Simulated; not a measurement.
# Timings for C2H7InSi: BLYP, CCSD(T) and more

C2H7InSi has 11 atoms, and is taken here as neutral and with spin multiplicity 1. A run at the CCSD(T)/def2-TZVPP level (252 basis functions) took 2.9 min, on 4 threads of an Arm Neoverse V1. Every run below took under five minutes.

Neighbour distances include: In–Si 2.76 Å, Si–C 1.90 Å, C–C 1.52 Å, Si–H 1.50 Å. Single points, computed with an electronic-structure code. Settings: core potential. Hardware for each run: 4 threads of an Arm Neoverse V1.

| Method | Basis | Energy (hartree) | Correlation energy (hartree) | HOMO–LUMO gap (eV) | Dipole (D) | Wall time | Notes |
| --- | --- | --- | --- | --- | --- | --- | --- |
| BLYP-D4 | def2-TZVPP (252 functions) | −560.01783 | – | 1.58 | – | 2.4 s |  |
| revPBE-D4 | def2-TZVPP (252 functions) | −560.08744 | – | 1.72 | – | 2.4 s |  |
| B97M-V | def2-TZVPP (252 functions) | −560.02039 | – | 1.74 | – | 12 s |  |
| r²SCAN-D4 | def2-TZVPP (252 functions) | −560.08162 | – | 2.01 | 1.34 | 6.0 s | also forces |
| HSE06-D4 | def2-TZVPP (252 functions) | −559.86288 | – | 2.44 | – | 3.8 s |  |
| PBE0-D4 | def2-TZVPP (252 functions) | −559.87652 | – | 3.17 | – | 3.6 s |  |
| ωB97X-V | def2-TZVPP (252 functions) | −559.99700 | – | 6.88 | – | 10 s |  |
| PBE-QIDH | def2-TZVPP (252 functions) | −559.56207 | – | – | – | 7.5 s | 11 frozen orbitals |
| MP2 | def2-QZVPP (476 functions) | −558.97695 | −0.96820 | – | – | 27 s | 11 frozen orbitals |
| RPA@PBE | def2-TZVPP (252 functions) | −559.17594 | −1.23235 | – | – | 7.5 s | 11 frozen orbitals |
| CCSD(T) | def2-TZVPP (252 functions) | −558.81406 | −0.81879 | – | – | 2.9 min | 11 frozen orbitals |

At the same numerical settings on the same kind of machine, PBE-QIDH/def2-TZVPP took about 3.1 times as long as BLYP-D4/def2-TZVPP, RPA@PBE/def2-TZVPP about 3.1 times and CCSD(T)/def2-TZVPP about 73 times. No ratio to BLYP-D4/def2-TZVPP is drawn for r²SCAN-D4/def2-TZVPP or MP2/def2-QZVPP, since the runs differ in settings.

The CCSD(T)/def2-TZVPP run was launched with `dft run in.yaml --threads 4 --pin off --events-out ev --progress --plain --max-ram 10444MiB`.

Each time is the wall time of a single run on a shared host, where other jobs can slow it. The times of the program are those of a development build of December 2026. Unless noted, its times include a search for a lower state from other starts. The results hold for the settings shown, and need not be converged.
